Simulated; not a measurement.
# How long does r²SCAN take for MoH2O2Cl2F2?

MoH2O2Cl2F2 has 9 atoms, and is taken here as neutral and with spin multiplicity 1. A run at the r²SCAN-D4/def2-SVP level (133 basis functions) needed 5.1 s, on 2 threads of an Arm Neoverse V1.

Neighbour distances include: Mo–Cl 2.29 Å, Mo–F 1.79 Å, Mo–O 1.72 to 1.84 Å, O–F 1.36 Å. Single points, computed with an electronic-structure code. Each run used 2 threads of an Arm Neoverse V1.
- r²SCAN-D4 (def2-SVP, 133 functions; no search from other starts; core potential): 5.1 s; energy −1339.18815 hartree, HOMO–LUMO gap 2.49 eV
- HF (STO-3G, 67 functions): 1.1 s; energy −5190.09907 hartree

No cost ratio is given, since the runs differ in settings.

The r²SCAN-D4/def2-SVP run was launched with `dft run input.yaml --threads 2 --pin off --max-ram 6090MiB --events-out events.jsonl --progress --plain --runs-dir runs`.

Each time is the wall time of a single run on a host shared with other jobs, which makes it rough. The program was a development build of December 2026, and later builds may differ in speed. Unless noted, its times include a search for a lower state from other starts. Results belong to these settings; their convergence is not shown here.
